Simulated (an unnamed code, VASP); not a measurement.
# Timings for Zn: PBE, B3LYP and more

The system is a crystal of composition Zn. A relaxation of cell and atoms at the B3LYP level (1 atom, 6×6×6 k mesh) took 22 min in VASP, with 1 MPI rank on an Intel Xeon Platinum 8488C (Sapphire Rapids).

Starting cell: 1 atom, space group Im-3m, edges of 2.718 Å, angles of 109.5°, 15.45 Å³ per atom. Relaxations of cell and atoms, run with VASP 6.6.1. Settings: plane waves to 600 eV with PAW (Zn); no spin polarisation.

| Method | k mesh | Relaxed volume (Å³/atom) | Gap (eV) | Wall time | Hardware |
| --- | --- | --- | --- | --- | --- |
| PBE | 24×24×24 | 15.41 | none | 4.0 min | 1 MPI rank, Intel Xeon Platinum 8259CL (Cascade Lake) |
| r²SCAN | 11×11×11 | 14.40 | none | 63 s | 1 MPI rank, AMD EPYC 9R45 (Zen 5) |
| HF | 6×6×6 | 18.39 | none | 39 min | 1 MPI rank, Intel Xeon Platinum 8259CL (Cascade Lake) |
| B3LYP | 6×6×6 | 16.36 | none | 22 min | 1 MPI rank, Intel Xeon Platinum 8488C (Sapphire Rapids) |
| PBE0 | 6×6×6 | 15.42 | none | 28 min | 1 MPI rank, Intel Xeon Platinum 8259CL (Cascade Lake) |

No ratio to PBE is drawn for r²SCAN, B3LYP or PBE0, since the runs differ in hardware or settings. The times of r²SCAN, HF, B3LYP and PBE0 include a first step with PBE, which took 4.1 s, 3.3 s, 2.5 s and 3.2 s.

The cell is the same as at the start above. Single points with forces and stress, computed with the unnamed code. Settings: no spin polarisation.

| Method | Basis | k mesh | Gap (eV) | Pressure (GPa) | Hardware |
| --- | --- | --- | --- | --- | --- |
| PBE | PAW, 420 eV | 8×8×8 | none | −1.2 | 1 thread, Intel Xeon Platinum 8488C (Sapphire Rapids) |
| r²SCAN | PAW, 500 eV | 12×12×12 | none | −5.1 | 2 threads, Intel Xeon at 2.5 GHz (Skylake/Cascade Lake) |
| HF | PAW, 420 eV | 6×6×6 | none | 12.4 | 2 threads, Intel Xeon Platinum 8223CL (Skylake/Cascade Lake) |
| PBE0 | PAW, 420 eV | 6×6×6 | none | −0.1 | 1 × NVIDIA H100 + 2 threads, AMD EPYC 7R13 (Zen 3) |

No ratio to PBE is drawn for r²SCAN or PBE0, since the runs differ in hardware and settings.

Each step of the B3LYP run was launched with `mpirun -np 1 vasp_std > vasp.out`.

Each time is the wall time of a single run on a shared host, where other jobs can slow it. The unnamed code was a development build of December 2026. The 6×6×6 mesh is coarse, and a denser one would cost more. The results hold for the settings shown, and need not be converged.
